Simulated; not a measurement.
# Timings for CH2FO2: PBE, CCSD(T) and more

CH2FO2 (SMILES O=CO.[F-]) has 6 atoms, and is taken here with a charge of −1 and with spin multiplicity 1. A run at the CCSD(T)/def2-TZVPPD level (191 basis functions) finished in 87 s, on 2 threads of an Arm Neoverse V2. Every run below took under five minutes.

Neighbour distances: C–O 1.21 to 1.37 Å, O–H 0.97 Å, C–H 1.20 Å. No bond of normal length joins F and CH2O2, which come within 1.41 Å. Single points, computed with an electronic-structure code. Hardware for each run: 2 threads of an Arm Neoverse V2.

| Method | Basis | Energy (hartree) | Correlation energy (hartree) | HOMO–LUMO gap (eV) | Wall time | Notes |
| --- | --- | --- | --- | --- | --- | --- |
| PBE-D4 | def2-TZVPPD (191 functions) | −289.49335 | – | – | 2.2 s |  |
| revPBE-D4 | def2-TZVPPD (191 functions) | −289.70547 | – | – | 1.8 s |  |
| B97M-V | def2-TZVPPD (191 functions) | −289.68889 | – | – | 8.0 s |  |
| r²SCAN-D4 | def2-TZVPPD (191 functions) | −289.64126 | – | – | 3.7 s |  |
| HF | STO-3G (22 functions) | −283.96916 | – | – | 0.10 s |  |
| HSE06-D4 | def2-TZVPPD (191 functions) | −289.46480 | – | – | 2.5 s |  |
| PBE0-D4 | def2-TZVPPD (191 functions) | −289.47776 | – | 5.17 | 2.3 s |  |
| ωB97M-V | def2-TZVPPD (191 functions) | −289.69706 | – | – | 7.5 s |  |
| B2PLYP | def2-TZVPPD (191 functions) | −289.60241 | – | – | 5.0 s | 4 frozen orbitals |
| MP2 | def2-QZVPPD (327 functions) | −289.33997 | −0.99378 | – | 13 s | 4 frozen orbitals |
| CCSD(T) | def2-TZVPPD (191 functions) | −289.29474 | −0.95974 | – | 87 s | 4 frozen orbitals |

On like hardware and at like settings, ωB97M-V/def2-TZVPPD took about 3.4 times as long as PBE-D4/def2-TZVPPD, B2PLYP/def2-TZVPPD about 2.3 times and CCSD(T)/def2-TZVPPD about 39 times. No ratio to PBE-D4/def2-TZVPPD is drawn for MP2/def2-QZVPPD, since the runs differ in settings.

Neighbour distances at the start: C–O 1.23 to 1.39 Å, O–H 0.99 Å, C–H 1.23 Å. No bond of normal length joins F and CH2O2, which come within 1.38 Å. Geometry optimisations, run with an electronic-structure code. Settings: def2-TZVPD (175 functions).

| Method | Energy (hartree) | Correlation energy (hartree) | Wall time | Hardware |
| --- | --- | --- | --- | --- |
| PBE0-D4 | −289.47609 | – | 34 s | 2 threads, Arm Neoverse V2 |
| MP2 | −289.25089 | −0.91757 | 2.0 min | 1 thread, Arm Neoverse V2 |

No ratio is drawn from the two times, since the runs differ in hardware and settings.

The CCSD(T)/def2-TZVPPD run was launched with `dft run in.yaml --threads 2 --pin off --events-out ev --progress --plain --max-ram 5222MiB`.

Times are wall-clock times, each measured once on a host shared with other jobs, which makes it rough. The times of the program are those of a development build of December 2026. Unless noted, its times include a search for a lower state from other starts. Results belong to these settings; their convergence is not shown here.
